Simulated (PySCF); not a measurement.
The cost of calculations on YbOF

YbOF has 3 atoms, and is taken here with a charge of −1 and with spin multiplicity 1. A run at the TPSSh level (59 basis functions) finished in 2.1 s in PySCF, on 2 threads of an Arm Neoverse V1, building on an earlier run.

Neighbour distances: Yb–F 2.17 Å, Yb–O 2.05 Å. Single points with forces, computed with PySCF 2.14.0. Settings: Yb lcecp-0-SVP with ECP60, O def2-SVP, F def2-SVP (59 functions); density fitting; 14 f electrons in the core, outside the multiplicity; started from an earlier run. Each one ran with 2 threads of an Arm Neoverse V1.

Method  Energy (hartree)  HOMO–LUMO gap (eV)  Wall time
TPSS    −207.98119        0.78                2.6 s
TPSSh   −207.94694        1.33                2.1 s

No ratio is drawn from the two times, because of a start from an earlier run. The highest filled level lies above zero in at least one run, where the extra charge is then held only by the finite basis.

The TPSSh run was launched with:
    OMP_NUM_THREADS=2 python run.py

Each time is the wall time of a single run on a host shared with other jobs, which makes it rough. Results belong to these settings; their convergence is not shown here.
